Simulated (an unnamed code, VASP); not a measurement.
# CaTiN2: results and run times by method

The system is a crystal of composition CaTiN2. A relaxation of cell and atoms at the r²SCAN+rVV10 level (8 atoms, 6×6×6 k mesh) finished in 35 s in the unnamed code, on 4 threads of an Arm Neoverse V2.

Starting cell: 8 atoms, space group I-42d, edges of 5.445 Å, angles of 121.1°, 121.1° and 88.1°, 14.02 Å³ per atom. Relaxation of cell and atoms, computed with the unnamed code. Settings: plane waves to 500 eV with PAW; a 6×6×6 k mesh; no spin polarisation. r²SCAN+rVV10 took 35 s on 4 threads of an Arm Neoverse V2. Result: relaxed volume 14.11 Å³/atom, gap 3.04 eV.

Starting cell: 8 atoms, space group P1, edges of 5.465, 5.439 and 5.449 Å, angles of 121.2°, 120.9° and 87.8°, 14.12 Å³ per atom. Relaxation of cell and atoms, run with VASP 6.6.1. Settings: plane waves to 600 eV with PAW (Ca_sv, N, Ti_sv); a 4×4×4 k mesh; no spin polarisation; PBEsol. Result: relaxed volume 14.04 Å³/atom, gap 2.68 eV.

The r²SCAN+rVV10 run was launched with `dft run input.yaml --threads 4 --pin off --max-ram 4608MiB --backend cpu --events-out ev --progress --plain --runs-dir out`.

Times are wall-clock times, each measured once on a shared host, where other jobs can slow it. The times of the unnamed code are those of a development build of December 2026. Gaps are read on the k mesh, which can miss the band edges. The results hold for the settings shown, and need not be converged.
